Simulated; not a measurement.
# What HF and r²SCAN cost for GaBSiH3Cl

GaBSiH3Cl has 7 atoms, and is taken here as neutral and with spin multiplicity 1. A run at the r²SCAN-D4/def2-SVP level (97 basis functions) finished in 3.0 s, on 1 thread of an Intel Xeon Platinum 8259CL (Cascade Lake). Every run below took under ten seconds.

Neighbour distances include: Ga–Cl 2.13 Å, Ga–Si 2.54 Å, Ga–B 2.49 Å, B–Si 1.94 Å. Single points, computed with an electronic-structure code. Each one ran with 1 thread of an Intel Xeon Platinum 8259CL (Cascade Lake).
- r²SCAN-D4 (def2-SVP, 97 functions; no search from other starts): 3.0 s; energy −2700.59051 hartree, HOMO–LUMO gap 2.17 eV
- HF (STO-3G, 44 functions): 0.91 s; energy −2667.16407 hartree

No cost ratio is given, since the runs differ in settings.

The r²SCAN-D4/def2-SVP run was launched with `dft run input.yaml --threads 1 --pin off --max-ram 2610MiB --events-out events.jsonl --progress --plain --runs-dir runs`.

Each time is the wall time of a single run on a host shared with other jobs, which makes it rough. The program was a development build of December 2026, and later builds may differ in speed. Unless noted, its times include a search for a lower state from other starts. The results hold for the settings shown, and need not be converged.
